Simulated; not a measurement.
How long does HSE06 take for B15As16H?

The system is a supercell of composition B15As16H with a charge of −2 per cell. A run at the HSE06 level (32 atoms, 1×1×1 shifted k mesh) needed 26 s, on 8 threads of an Arm Neoverse V2, building on an earlier run. Every run below took under a minute.

Cell: 32 atoms, edges of 8.330 Å, angles of 109.5°, 13.90 Å³ per atom. Single points with forces, computed with an electronic-structure code. Settings: a 1×1×1 shifted k mesh; no spin polarisation. Each run used 8 threads of an Arm Neoverse V2.

Method  Basis                         Gap (eV)  Largest force (eV/Å)  Wall time  Notes
LDA     PAW (an earlier set), 420 eV  1.84      0.178                 2.7 s
PBE     PAW (an earlier set), 550 eV  1.87      0.029                 3.9 s
r²SCAN  PAW (an earlier set), 500 eV  2.13      0.342                 5.0 s
HSE06   PAW (an earlier set), 420 eV  –         0.267                 26 s       started from an earlier run; also populations and analysis of states

No ratio to PBE is drawn for r²SCAN or HSE06, since the runs differ in settings. At one k point in this cell, the results of HSE06 may be off.

The HSE06 run was launched with:
    dft run input.yaml --threads 8 --pin off --max-ram 18841MiB --backend cpu --events-out ev --progress --plain --runs-dir out

Each time is the wall time of a single run on a shared host, where other jobs can slow it. The times of the program are those of a development build of December 2026. Gaps lie between the cell's highest filled and lowest empty level on the k mesh. The 1×1×1 mesh is coarse, and a denser one would cost more. The results hold for the settings shown, and need not be converged.
